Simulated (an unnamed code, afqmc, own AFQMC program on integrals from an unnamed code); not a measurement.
What PBE and CCSD(T) cost for NS

NS has 2 atoms, and is taken here with a charge of −1 and with spin multiplicity 1. A run at the CCSD(T)/def2-QZVPPD level (142 basis functions) needed 20 s in the unnamed code, on 1 thread of an Arm Neoverse V1.

Neighbour distances: N–S 1.55 Å. Single points, computed with the unnamed code.

Method          Basis                        Energy (hartree)  Correlation energy (hartree)  Wall time  Hardware                   Notes
LDA             aug-cc-pVDZ (50 functions)   −451.09679        –                             3.9 s      1 thread, Arm Neoverse N1  unrestricted
PBE             aug-cc-pVDZ (50 functions)   −452.68719        –                             8.5 s      1 thread, Arm Neoverse N1  unrestricted
r²SCAN          aug-cc-pVDZ (50 functions)   −452.85921        –                             19 s       1 thread, Arm Neoverse N1  unrestricted
HF              aug-cc-pVDZ (50 functions)   −451.94373        –                             1.7 s      1 thread, Arm Neoverse N1  unrestricted
B3LYP           aug-cc-pVDZ (50 functions)   −452.93339        –                             6.5 s      1 thread, Arm Neoverse N1  unrestricted
PBE0            aug-cc-pVDZ (50 functions)   −452.71183        –                             6.0 s      1 thread, Arm Neoverse N1  unrestricted
ωB97M-V         aug-cc-pVDZ (50 functions)   −452.87432        –                             20 s       1 thread, Arm Neoverse N1  unrestricted
B2PLYP          aug-cc-pVDZ (50 functions)   −452.72904        –                             5.5 s      1 thread, Arm Neoverse N1  6 frozen orbitals; unrestricted
RPA@PBE         aug-cc-pVDZ (50 functions)   −452.39182        −0.47484                      14 s       1 thread, Arm Neoverse N1  6 frozen orbitals; unrestricted
SC-NEVPT2(4,7)  def2-SVP (32 functions)      −451.95410        –                             1.0 s      1 thread, Arm Neoverse N1  frozen core; no search from other starts
CCSD(T)         aug-cc-pVDZ (50 functions)   −452.24293        −0.34463                      2.0 s      1 thread, Arm Neoverse N1  6 frozen orbitals
CCSD(T)         def2-QZVPPD (142 functions)  −452.37518        −0.43986                      20 s       1 thread, Arm Neoverse V1  6 frozen orbitals
CCSDT(Q)        aug-cc-pVDZ (50 functions)   −452.25087        −0.35257                      36 s       1 thread, Arm Neoverse N1  6 frozen orbitals

With matching settings and hardware, CCSDT(Q)/aug-cc-pVDZ took about 18 times as long as CCSD(T)/aug-cc-pVDZ. The highest filled level lies above zero in at least one run, where the extra charge is then held only by the finite basis. ⟨S²⟩ of the unrestricted determinant reaches 1.04, against 0.00 for a pure spin state. CCSDT(Q)/aug-cc-pVDZ lies 7.94 millihartree below CCSD(T)/aug-cc-pVDZ.

The geometry is the same as above. Single point, computed with afqmc (an in-house AFQMC program). Settings: aug-cc-pVDZ (50 functions); 12 correlated electrons; integrals made beforehand. AFQMC/CISD (phaseless, with the CISD trial state; statistical error 1.25 millihartree) result: energy −452.24478 hartree.

The CCSD(T)/def2-QZVPPD run was launched with:
    dft run in.yaml --threads 1 --pin off --events-out ev --progress --plain --max-ram 1843MiB

Times are wall-clock times, each measured once on a shared host, where other jobs can slow it. The unnamed code was a development build of December 2026, and later builds may differ in speed. Unless noted, its times include a search for a lower state from other starts. The results hold for the settings shown, and need not be converged.
